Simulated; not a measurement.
# How long does CCSD(T) take for GeSi2HClF?

GeSi2HClF (SMILES F[Si]1[GeH]=[Si]1Cl) has 6 atoms, and is taken here as neutral and with spin multiplicity 2. A run at the CCSD(T)/def2-SVP level (105 basis functions) finished in 18 s, on 2 threads of an Intel Xeon 6975P-C (Granite Rapids).

Neighbour distances include: Ge–Si 2.21 to 2.42 Å, Si–Cl 2.07 Å, Si–Si 2.31 Å, Si–F 1.64 Å. Single points, run with an electronic-structure code. Settings: unrestricted. Each one ran with 2 threads of an Intel Xeon 6975P-C (Granite Rapids).
- PBE0 (def2-TZVPD, 235 functions; also forces): 15 s; energy −3215.99179 hartree, dipole 1.82 D
- MP2 (def2-TZVPP, 219 functions; 25 frozen orbitals): 14 s; energy −3213.72156 hartree, correlation energy −0.88553 hartree
- CCSD(T) (def2-SVP, 105 functions; 25 frozen orbitals): 18 s; energy −3212.83236 hartree, correlation energy −0.75993 hartree

No ratio to PBE0/def2-TZVPD is drawn for MP2/def2-TZVPP or CCSD(T)/def2-SVP, since the runs differ in settings. ⟨S²⟩ of the unrestricted determinant reaches 0.96, against 0.75 for a pure spin state.

The CCSD(T)/def2-SVP run was launched with `dft run input.yaml --threads 2 --pin off --max-ram 4350MiB --events-out events.jsonl --progress --plain --runs-dir runs`.

Times are wall-clock times, each measured once on a shared host, where other jobs can slow it. The program was a development build of December 2026, and later builds may differ in speed. Unless noted, its times include a search for a lower state from other starts. The results hold for the settings shown, and need not be converged.
